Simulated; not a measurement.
# CH6BInOSi: results and run times by method

CH6BInOSi has 11 atoms, and is taken here as neutral and with spin multiplicity 3, which need not be its ground state. A run at the B3LYP/x2c-TZVPPall level (279 basis functions) needed 19 s, on one NVIDIA H100 GPU and 2 threads of an AMD EPYC 7R13 (Zen 3). Every run below took under a minute.

Neighbour distances include: In–O 2.40 Å, In–C 2.69 Å, In–B 2.27 Å, Si–C 1.93 Å. Single points, run with an electronic-structure code.

| Method | Basis | Energy (hartree) | Dipole (D) | Wall time | Hardware | Notes |
| --- | --- | --- | --- | --- | --- | --- |
| wPBEh | def2-TZVP (216 functions) | −621.08294 | – | 48 s | 2 threads, AMD EPYC 7R13 (Zen 3) | restricted open-shell; core potential |
| B3LYP | x2c-TZVPPall (279 functions) | −6313.05029 | 1.46 | 19 s | 1 × NVIDIA H100 + 2 threads, AMD EPYC 7R13 (Zen 3) | restricted open-shell; also forces |
| BHLYP | def2-TZVPP (269 functions) | −621.18702 | 1.80 | 59 s | 2 threads, AMD EPYC 7R13 (Zen 3) | unrestricted; no search from other starts; core potential; also forces |

No ratio to wPBEh/def2-TZVP is drawn for B3LYP/x2c-TZVPPall or BHLYP/def2-TZVPP, since the runs differ in hardware or settings.

The B3LYP/x2c-TZVPPall run was launched with `dft run in.yaml --threads 2 --pin off --events-out ev --progress --plain --max-ram 32768MiB --backend cuda --devices 0, --max-vram 18GiB`.

Each time is the wall time of a single run on a shared host, where other jobs can slow it. Other jobs may have used the GPU too. The times of the program are those of a development build of December 2026. Unless noted, its times include a search for a lower state from other starts. The results hold for the settings shown, and need not be converged.
